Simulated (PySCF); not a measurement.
# Timings for C7H9N: CAM-B3LYP and PBE0

C7H9N (SMILES C=C1C=CC1=CCN) has 17 atoms, and is taken here as neutral and with spin multiplicity 1. An NMR calculation at the PBE0/pcSseg-1 level (181 basis functions) needed 64 s in PySCF, on 1 thread of an Intel Xeon at 2.5 GHz.

Neighbour distances: C–N 1.46 Å, C–C 1.34 to 1.51 Å, N–H 1.02 Å, C–H 1.09 to 1.10 Å. TDDFT calculation with polarisability, run with PySCF 2.14.0 (with in-house routines). Settings: def2-SVPD (232 functions); density fitting; continuum solvent, chloroform. CAM-B3LYP (6 singlets) took 1.7 min on 1 thread of an Intel Xeon at 2.5 GHz. Result: lowest singlet excitation 4.90 eV, HOMO–LUMO gap 7.89 eV.

The geometry is the same as above. NMR calculation, run with PySCF 2.14.0 (with in-house routines). Settings: pcSseg-1 (181 functions); density fitting; continuum solvent, dimethylsulfoxide. PBE0 took 64 s on 1 thread of an Intel Xeon at 2.5 GHz. Result: mean C shielding 57.3 ppm, mean H shielding 26.97 ppm, HOMO–LUMO gap 5.54 eV.

Times are wall-clock times, each measured once on a shared host, where other jobs can slow it. The results hold for the settings shown, and need not be converged.
